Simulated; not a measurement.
# C5H6BCl at 2 levels of theory: results, times and hardware

C5H6BCl (SMILES BC1C=CC=C1Cl) has 13 atoms, and is taken here as neutral and with spin multiplicity 1. A run at the r²SCAN-D4/def2-SVP level (132 basis functions) finished in 2.8 s, on 2 threads of an Arm Neoverse V2. Every run below took under ten seconds.

Neighbour distances include: C–Cl 1.71 Å, C–C 1.35 to 1.50 Å, B–C 1.59 Å, C–H 1.07 to 1.09 Å. Single points, run with an electronic-structure code. Each one ran with 2 threads of an Arm Neoverse V2.
- r²SCAN-D4 (def2-SVP, 132 functions; no search from other starts): 2.8 s; energy −678.66232 hartree, HOMO–LUMO gap 3.45 eV
- HF (STO-3G, 45 functions): 0.24 s; energy −669.39661 hartree

No ratio is drawn from the two times, since the runs differ in settings.

The r²SCAN-D4/def2-SVP run was launched with `dft run input.yaml --threads 2 --pin off --max-ram 5220MiB --events-out events.jsonl --progress --plain --runs-dir runs`.

Each time is the wall time of a single run on a shared host, where other jobs can slow it. The times of the program are those of a development build of December 2026. Unless noted, its times include a search for a lower state from other starts. The results hold for the settings shown, and need not be converged.
